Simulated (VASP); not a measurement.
# CsHg3Zn4: results and run times by method

The system is a crystal of composition CsHg3Zn4. A run at the r²SCAN level (8 atoms, 8×8×3 k mesh) took 19 min in VASP, with 1 MPI rank on an AMD EPYC (Zen 5).

Cell: 8 atoms, space group P4/mmm, edges of 4.313, 4.313 and 10.911 Å, angles of 90°, 25.38 Å³ per atom. Single point with forces, stress and fields on a grid, run with VASP 6.6.1. Settings: plane waves to 550 eV with PAW (Cs_sv, Hg, Zn); an 8×8×3 k mesh; no spin polarisation. r²SCAN took 19 min with 1 MPI rank on an AMD EPYC (Zen 5). Result: no gap, pressure 2.6 GPa, largest force 0.975 eV/Å.

The forces show that the atoms are well away from equilibrium. The time of r²SCAN includes a first step with PBE, which took 4.5 min.

Another cell: 8 atoms, space group P4/mmm, edges of 4.268, 4.268 and 10.796 Å, angles of 90°, 24.58 Å³ per atom. Single point with forces, stress and fields on a grid, computed with VASP 6.6.1. Settings: plane waves to 520 eV with PAW (Cs_sv, Hg, Zn); a 6×6×3 k mesh; no spin polarisation. PBE took 2.4 min with 1 MPI rank on an Intel Xeon Platinum 8488C (Sapphire Rapids). Result: no gap, pressure 7.0 GPa, largest force 1.560 eV/Å.

The forces show that the atoms are well away from equilibrium.

Each step of the r²SCAN run was launched with `mpirun -np 1 vasp_std > vasp.out`.

Times are wall-clock times, each measured once on a host shared with other jobs, which makes it rough. The results hold for the settings shown, and need not be converged.
